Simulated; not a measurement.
# What PBE and HSE06 cost for Sn8O15

The system is a supercell of composition Sn8O15 with a charge of −1 per cell. A run at the HSE06 level (23 atoms, 1×1×1 shifted k mesh) finished in 34 s, on one NVIDIA H100 GPU and 2 threads of an AMD EPYC 7R13 (Zen 3), building on an earlier run. Every run below took under a minute.

Cell: 23 atoms, edges of 6.827, 6.827 and 6.476 Å, angles of 90°, 13.12 Å³ per atom. Single points with forces, run with an electronic-structure code. Settings: a 1×1×1 shifted k mesh; spin-polarised; total moment held. Each run used one NVIDIA H100 GPU and 2 threads of an AMD EPYC 7R13 (Zen 3).

| Method | Basis | Gap (eV) | Largest force (eV/Å) | Net moment (μB) | Wall time | Notes |
| --- | --- | --- | --- | --- | --- | --- |
| PBE | PAW (an earlier set), 550 eV | 0.24 | 0.022 | 1.00 | 13 s |  |
| r²SCAN | PAW (an earlier set), 500 eV | 0.48 | 0.292 | 1.00 | 17 s |  |
| HSE06 | PAW (an earlier set), 420 eV | 1.06 | 0.410 | 1.00 | 34 s | started from an earlier run; also populations, field gradients and analysis of states |

No ratio to PBE is drawn for r²SCAN or HSE06, since the runs differ in settings. At one k point in this cell, the results of HSE06 may be off.

Each time is the wall time of a single run on a host shared with other jobs, which makes it rough. Other jobs may have used the GPU too. The times of the program are those of a development build of December 2026. With spin, its times can include a search for a lower state. Gaps lie between the cell's highest filled and lowest empty level on the k mesh. The 1×1×1 mesh is coarse, and a denser one would cost more. Results belong to these settings; their convergence is not shown here.
